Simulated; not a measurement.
# What LDA and r²SCAN cost for Pt13

The system is a slab of composition Pt13. A run at the r²SCAN level (13 atoms, 6×14×1 k mesh) needed 3.5 min, on 4 threads of an Arm Neoverse V2. Every run below took under five minutes.

Cell: 13 atoms, edges of 6.198, 2.772 and 25.792 Å, angles of 90°, 90° and 77.1°. Single points, computed with an electronic-structure code. Settings: a 6×14×1 k mesh; no spin polarisation. Each run used 4 threads of an Arm Neoverse V2.

| Method | Basis | Gap (eV) | Wall time | Notes |
| --- | --- | --- | --- | --- |
| LDA | PAW, 420 eV | none | 63 s |  |
| r²SCAN | PAW, 500 eV | none | 3.5 min | also fields on a grid |

No ratio is drawn from the two times, since the runs differ in settings.

The r²SCAN run was launched with `dft run input.yaml --threads 4 --pin off --max-ram 11264MiB --backend cpu --events-out ev --progress --plain --runs-dir out`.

Times are wall-clock times, each measured once on a shared host, where other jobs can slow it. The times of the program are those of a development build of December 2026. Results belong to these settings; their convergence is not shown here.
